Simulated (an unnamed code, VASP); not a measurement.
Ru14Al: results and run times by method

The system is a slab of composition Ru14Al. A relaxation of the atoms at the r²SCAN level (15 atoms, 9×9×1 k mesh) finished in 92 s in the unnamed code, on 4 threads of an AMD EPYC 9R14 (Zen 4).

Starting cell: 15 atoms, edges of 4.682, 4.682 and 20.541 Å, angles of 90°, 90° and 120°. Relaxation of the atoms, computed with the unnamed code. Further output: fields on a grid. Settings: plane waves to 500 eV with PAW (an earlier set); a 9×9×1 k mesh; no spin polarisation. r²SCAN took 92 s on 4 threads of an AMD EPYC 9R14 (Zen 4). Result: no gap.

Another structure of this composition, at the start: 15 atoms, edges of 4.711, 4.711 and 20.594 Å, angles of 90°, 90° and 120°. Relaxation of the atoms, run with VASP 6.6.1. Settings: plane waves to 450 eV with PAW (Al, Ru_pv); a 9×9×1 k mesh; no spin polarisation; PBE. Result: no gap.

The r²SCAN run was launched with:
    dft run input.yaml --threads 4 --pin off --max-ram 10240MiB --backend cpu --events-out ev --progress --plain --runs-dir out

Times are wall-clock times, each measured once on a shared host, where other jobs can slow it. The unnamed code was a development build of December 2026, and later builds may differ in speed. Results belong to these settings; their convergence is not shown here.
